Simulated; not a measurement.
# The cost of calculations on Mg3CoPS3

The system is a crystal of composition Mg3CoPS3. A run at the r²SCAN level (8 atoms, 6×6×6 k mesh) finished in 1.8 min, on 1 thread of an Intel Xeon 6975P-C (Granite Rapids).

Starting cell: 8 atoms, space group R3m, edges of 5.600 Å, angles of 90°, 21.96 Å³ per atom. Relaxation of cell and atoms, computed with an electronic-structure code. Further output: populations. Settings: plane waves to 420 eV with PAW; a 2×2×2 k mesh; spin-polarised. PBE took 15 s on 1 thread of an Intel Xeon 6975P-C (Granite Rapids). Result: relaxed volume 22.12 Å³/atom, no gap, net moment 3.24 μB.

Another cell: 8 atoms, space group R3m, edges of 5.609 Å, angles of 91.8°, 22.03 Å³ per atom. Single point with forces, stress and populations, computed with an electronic-structure code. Settings: plane waves to 500 eV with PAW; a 6×6×6 k mesh; spin-polarised. r²SCAN took 1.8 min on 1 thread of an Intel Xeon 6975P-C (Granite Rapids). Result: no gap, pressure −0.6 GPa, net moment 2.60 μB.

The r²SCAN run was launched with `dft run input.yaml --threads 1 --pin off --max-ram 2560MiB --backend cpu --events-out ev --progress --plain --runs-dir out`.

Each time is the wall time of a single run on a host shared with other jobs, which makes it rough. The times of the program are those of a development build of December 2026. With spin, its times can include a search for a lower state. The 2×2×2 mesh is coarse, and a denser one would cost more. Some runs may not have reached the lowest state. Results belong to these settings; their convergence is not shown here.
